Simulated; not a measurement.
# CH8AlNSSi at 8 levels of theory: results, times and hardware

CH8AlNSSi (SMILES [SiH3]C[NH][AlH][SH]) has 13 atoms, and is taken here as neutral and with spin multiplicity 1. A run at the CCSD(T)/def2-TZVPP level (300 basis functions) finished in 4.8 min, on 4 threads of an Arm Neoverse V1. Every run below took under five minutes.

Neighbour distances include: Al–S 2.19 Å, Si–C 1.89 Å, Al–N 1.77 Å, C–N 1.45 Å. Single points, computed with an electronic-structure code. Each one ran with 4 threads of an Arm Neoverse V1.

| Method | Basis | Energy (hartree) | Correlation energy (hartree) | HOMO–LUMO gap (eV) | Dipole (D) | Wall time | Notes |
| --- | --- | --- | --- | --- | --- | --- | --- |
| PBE-D4 | def2-TZVPP (300 functions) | −1027.33183 | – | 4.39 | 1.83 | 3.7 s | also forces |
| r²SCAN-D4 | def2-TZVPP (300 functions) | −1027.77879 | – | 4.93 | 1.89 | 7.0 s | also forces |
| PBE0-D4 | def2-TZVPP (300 functions) | −1027.43008 | – | 6.36 | – | 4.8 s |  |
| ωB97M-V | def2-TZVPP (300 functions) | −1027.80017 | – | 10.22 | 1.82 | 18 s | also forces |
| ωB97X-V | def2-TZVPP (300 functions) | −1027.74161 | – | 10.59 | – | 12 s |  |
| B2PLYP | def2-TZVPP (300 functions) | −1027.46510 | – | – | – | 8.5 s | 17 frozen orbitals |
| MP2 | def2-QZVPP (564 functions) | −1026.35334 | −0.82818 | – | – | 37 s | 17 frozen orbitals |
| CCSD(T) | def2-TZVPP (300 functions) | −1026.36260 | −0.86959 | – | – | 4.8 min | 17 frozen orbitals |

At the same numerical settings on the same kind of machine, r²SCAN-D4/def2-TZVPP took about 1.9 times as long as PBE-D4/def2-TZVPP, and ωB97M-V/def2-TZVPP about 4.8 times. No ratio to PBE-D4/def2-TZVPP is drawn for the other higher levels, since the runs differ in settings.

The CCSD(T)/def2-TZVPP run was launched with `dft run in.yaml --threads 4 --pin off --events-out ev --progress --plain --max-ram 10444MiB`.

Each time is the wall time of a single run on a shared host, where other jobs can slow it. The program was a development build of December 2026, and later builds may differ in speed. Unless noted, its times include a search for a lower state from other starts. The results hold for the settings shown, and need not be converged.
